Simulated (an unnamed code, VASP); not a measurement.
C64H at 2 levels of theory: results, times and hardware

The system is a supercell of composition C64H with a charge of +2 per cell. A run at the HSE06 level (65 atoms, 1×1×1 shifted k mesh) took 9.7 s in the unnamed code, on one NVIDIA GB200 GPU and 8 threads of an Arm Neoverse V2.

Cell: 65 atoms, edges of 7.108 Å, angles of 90°, 5.52 Å³ per atom. Single point with forces, populations and analysis of states, computed with the unnamed code. Settings: plane waves to 420 eV with PAW; a 1×1×1 shifted k mesh; spin-polarised; symmetry off. HSE06 took 9.7 s on one NVIDIA GB200 GPU and 8 threads of an Arm Neoverse V2. Result: largest force 0.440 eV/Å.

At one k point in this cell, the results of HSE06 may be off.

The cell is the same as above. Single point with forces, stress and populations, run with VASP 6.6.1. Settings: plane waves to 520 eV with PAW (C, H); a 1×1×1 shifted k mesh; spin-polarised; symmetry off; PBEsol with 1 MPI rank on an Intel Xeon Platinum 8259CL (Cascade Lake). Result: no gap, largest force 0.248 eV/Å.

The HSE06 run was launched with:
    dft run in.yaml --threads 8 --pin off --max-ram 118750MiB --runs-dir r --events-out ev --progress --plain --backend cuda --devices 0, --max-vram 170GiB

Times are wall-clock times, each measured once on a shared host, where other jobs can slow it. Other jobs may have used the GPU too. The unnamed code was a development build of December 2026, and later builds may differ in speed. With spin, its times can include a search for a lower state. The 1×1×1 mesh is coarse, and a denser one would cost more. Results belong to these settings; their convergence is not shown here.
